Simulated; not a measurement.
# The cost of calculations on CH2CaNaS

CH2CaNaS has 6 atoms, and is taken here with a charge of −1 and with spin multiplicity 1. A run at the r²SCAN-D4/def2-SVPD level (108 basis functions) needed 2.9 s, on 2 threads of an Arm Neoverse V2.

Neighbour distances include: Na–S 2.76 Å, Ca–C 2.56 Å, C–S 1.64 Å, Na–C 2.48 Å. No bond of normal length joins CHCaNaS and H, which come within 2.63 Å. Single points, run with an electronic-structure code. Each one ran with 2 threads of an Arm Neoverse V2.

| Method | Basis | Energy (hartree) | Wall time | Notes |
| --- | --- | --- | --- | --- |
| r²SCAN-D4 | def2-SVPD (108 functions) | −1276.85623 | 2.9 s | no search from other starts |
| HF | STO-3G (38 functions) | −1261.12578 | 0.30 s |  |

No cost ratio is given, since the runs differ in settings.

The r²SCAN-D4/def2-SVPD run was launched with `dft run input.yaml --threads 2 --pin off --max-ram 4350MiB --events-out events.jsonl --progress --plain --runs-dir runs`.

Times are wall-clock times, each measured once on a host shared with other jobs, which makes it rough. The program was a development build of December 2026, and later builds may differ in speed. Unless noted, its times include a search for a lower state from other starts. The results hold for the settings shown, and need not be converged.
